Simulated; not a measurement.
# The cost of calculations on Al15NO24

The system is a supercell of composition Al15NO24. A run at the HSE06 level (40 atoms, 1×1×1 shifted k mesh) needed 13 s, on 8 threads of an Intel Xeon Platinum 8488C (Sapphire Rapids), building on an earlier run. Every run below took under a minute.

Cell: 40 atoms, edges of 5.181, 10.361 and 10.361 Å, angles of 55.3°, 8.76 Å³ per atom. Single points with forces, run with an electronic-structure code. Settings: a 1×1×1 shifted k mesh; no spin polarisation. Each run used 8 threads of an Intel Xeon Platinum 8488C (Sapphire Rapids).
- PBE (plane waves to 550 eV with PAW (an earlier set)): 1.8 s; gap 2.47 eV, largest force 0.034 eV/Å
- r²SCAN (plane waves to 500 eV with PAW (an earlier set)): 3.0 s; gap 2.78 eV, largest force 0.844 eV/Å
- HSE06 (plane waves to 420 eV with PAW (an earlier set); started from an earlier run; also populations and analysis of states): 13 s; gap 3.92 eV, largest force 2.463 eV/Å

No ratio to PBE is drawn for r²SCAN or HSE06, since the runs differ in settings.

The HSE06 run was launched with `dft run input.yaml --threads 8 --pin off --max-ram 18841MiB --backend cpu --events-out ev --progress --plain --runs-dir out`.

Times are wall-clock times, each measured once on a host shared with other jobs, which makes it rough. The program was a development build of December 2026, and later builds may differ in speed. Gaps lie between the cell's highest filled and lowest empty level on the k mesh. The 1×1×1 mesh is coarse, and a denser one would cost more. Results belong to these settings; their convergence is not shown here.
